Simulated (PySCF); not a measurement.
# The cost of calculations on InHOBrF

InHOBrF (SMILES [OH][In]([F])[Br]) has 5 atoms, and is taken here as neutral and with spin multiplicity 1. A run at the B2PLYP/STO-3G level (56 basis functions) took 10 s in PySCF, on 1 thread of an Intel Xeon at 2.7 GHz. Every run below took under a minute.

Neighbour distances: In–Br 2.43 Å, In–F 1.93 Å, In–O 1.96 Å, O–H 0.96 Å. Single points, run with PySCF 2.14.0. Each one ran with 1 thread of an Intel Xeon at 2.7 GHz.
- SVWN5 (def2-SVP, 91 functions; core potential; also forces): 17 s; energy −2934.55994 hartree, HOMO–LUMO gap 3.83 eV, dipole 2.63 D
- HF (def2-SVP, 91 functions; core potential; also forces): 9.9 s; energy −2936.13995 hartree, HOMO–LUMO gap 12.80 eV, dipole 2.88 D
- PBE0 (def2-SVP, 91 functions; core potential; also forces): 29 s; energy −2939.11580 hartree, HOMO–LUMO gap 6.27 eV, dipole 2.63 D
- ωB97X (def2-SVP, 91 functions; core potential; also forces): 50 s; energy −2939.61345 hartree, HOMO–LUMO gap 10.70 eV, dipole 2.60 D
- B2PLYP (STO-3G, 56 functions; 29 frozen orbitals): 10 s; energy −8403.11975 hartree

With matching settings and hardware, PBE0/def2-SVP took about 1.7 times as long as SVWN5/def2-SVP. No ratio to SVWN5/def2-SVP is drawn for B2PLYP/STO-3G, since the runs differ in settings.

The B2PLYP/STO-3G run was launched with `OMP_NUM_THREADS=1 python run.py`.

Times are wall-clock times, each measured once on a shared host, where other jobs can slow it. The results hold for the settings shown, and need not be converged.
